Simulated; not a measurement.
# How long does CCSD(T) take for C4H5NSSe?

C4H5NSSe (SMILES C[Se]c1nccs1) has 12 atoms, and is taken here as neutral and with spin multiplicity 1. A run at the CCSD(T)/def2-SVP level (145 basis functions) took 41 s, on 4 threads of an Arm Neoverse V1. Every run below took under a minute.

Neighbour distances include: C–Se 1.89 to 1.95 Å, C–S 1.73 to 1.76 Å, C–N 1.30 to 1.37 Å, C–C 1.37 Å. Single points, run with an electronic-structure code. Each run used 4 threads of an Arm Neoverse V1.

| Method | Basis | Energy (hartree) | Correlation energy (hartree) | Wall time | Notes |
| --- | --- | --- | --- | --- | --- |
| MP2 | def2-TZVPP (315 functions) | −3007.56642 | −1.29823 | 12 s | 19 frozen orbitals |
| CCSD(T) | def2-SVP (145 functions) | −3006.73854 | −1.14666 | 41 s | 19 frozen orbitals |

No cost ratio is given, since the runs differ in settings.

Another geometry was used too. Neighbour distances include: C–Se 1.89 to 1.96 Å, C–S 1.71 to 1.76 Å, C–N 1.28 to 1.35 Å, C–C 1.36 Å. Single point, run with an electronic-structure code. Settings: def2-SVP (145 functions); no search from other starts. r²SCAN-D4 took 2.6 s on 4 threads of an Arm Neoverse V1. Result: energy −3009.19068 hartree.

The CCSD(T)/def2-SVP run was launched with `dft run input.yaml --threads 4 --pin off --max-ram 7830MiB --events-out events.jsonl --progress --plain --runs-dir runs`.

Times are wall-clock times, each measured once on a host shared with other jobs, which makes it rough. The times of the program are those of a development build of December 2026. Unless noted, its times include a search for a lower state from other starts. The results hold for the settings shown, and need not be converged.
